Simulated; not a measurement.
# How long does r²SCAN take for B4N3?

The system is a crystal of composition B4N3. A run at the r²SCAN level (7 atoms, 8×8×10 k mesh) finished in 8.8 min, on 1 thread of an Intel Xeon at 2.5 GHz (Skylake/Cascade Lake).

Cell: 7 atoms, space group C2, edges of 4.874, 4.874 and 3.331 Å, angles of 104.8°, 104.8° and 119.2°, 8.51 Å³ per atom. Single points with forces, stress, bands on a path, DOS, Bader charges, populations and fields on a grid, computed with an electronic-structure code. Settings: an 8×8×10 k mesh; no spin polarisation. Each one ran with 1 thread of an Intel Xeon at 2.5 GHz (Skylake/Cascade Lake).

| Method | Basis | Gap (eV) | Pressure (GPa) | Largest force (eV/Å) | Wall time |
| --- | --- | --- | --- | --- | --- |
| PBE | PAW, 420 eV | none | 0.0 | 0.005 | 7.2 min |
| r²SCAN | PAW, 500 eV | none | −3.3 | 0.312 | 8.8 min |

No ratio is drawn from the two times, since the runs differ in settings.

The r²SCAN run was launched with `dft run input.yaml --threads 1 --pin off --max-ram 2560MiB --backend cpu --events-out ev --progress --plain --runs-dir out`.

Times are wall-clock times, each measured once on a shared host, where other jobs can slow it. The program was a development build of December 2026, and later builds may differ in speed. Results belong to these settings; their convergence is not shown here.
